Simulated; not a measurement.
# How long does PBE0 take for SiHOCl3?

SiHOCl3 has 6 atoms, and is taken here with a charge of +1 and with spin multiplicity 2. A run at the PBE0-D4/def2-TZVP level (185 basis functions) took 23 s, on 2 threads of an Arm Neoverse V2, building on an earlier run.

Neighbour distances: Si–Cl 2.03 to 2.05 Å, Si–O 1.64 Å, O–H 0.97 Å. Single points, run with an electronic-structure code. Settings: def2-TZVP (185 functions); unrestricted; no search from other starts; started from an earlier run. Hardware for each run: 2 threads of an Arm Neoverse V2.
- PBE-D4: 14 s; energy −1745.04153 hartree
- r²SCAN-D4: 35 s; energy −1745.66720 hartree
- PBE0-D4: 23 s; energy −1745.15600 hartree

No ratio to PBE-D4 is drawn for r²SCAN-D4 or PBE0-D4, because of a start from an earlier run.

The PBE0-D4 run was launched with `dft run in.yaml --threads 2 --pin off --events-out ev --progress --plain --max-ram 4352MiB`.

Times are wall-clock times, each measured once on a shared host, where other jobs can slow it. The times of the program are those of a development build of December 2026. Results belong to these settings; their convergence is not shown here.
